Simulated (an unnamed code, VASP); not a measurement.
# What r²SCAN cost for SrZrBr6

The system is a crystal of composition SrZrBr6. A relaxation of cell and atoms at the r²SCAN+rVV10 level (8 atoms, 4×4×2 k mesh) needed 5.7 min in the unnamed code, on 4 threads of an Arm Neoverse N1.

Starting cell: 8 atoms, space group Amm2, edges of 5.942, 5.942 and 10.617 Å, angles of 90°, 90° and 93.7°, 46.76 Å³ per atom. Relaxation of cell and atoms, run with the unnamed code. Further output: fields on a grid. Settings: plane waves to 500 eV with PAW; a 4×4×2 k mesh; no spin polarisation. r²SCAN+rVV10 took 5.7 min on 4 threads of an Arm Neoverse N1. Result: relaxed volume 46.93 Å³/atom, gap 1.25 eV.

The cell is the same as at the start above. Single point with forces and stress, computed with VASP 6.6.1. Settings: plane waves to 520 eV with PAW (Br, Sr_sv, Zr_sv); a 4×4×2 k mesh; no spin polarisation; PBEsol with 1 MPI rank on an Intel Xeon 6975P-C (Granite Rapids). Result: gap 1.02 eV, pressure 0.0 GPa, largest force 0.030 eV/Å.

The r²SCAN+rVV10 run was launched with `dft run input.yaml --threads 4 --pin off --max-ram 4608MiB --backend cpu --events-out ev --progress --plain --runs-dir out`.

Each time is the wall time of a single run on a host shared with other jobs, which makes it rough. The unnamed code was a development build of December 2026, and later builds may differ in speed. Gaps are read on the k mesh, which can miss the band edges. Results belong to these settings; their convergence is not shown here.
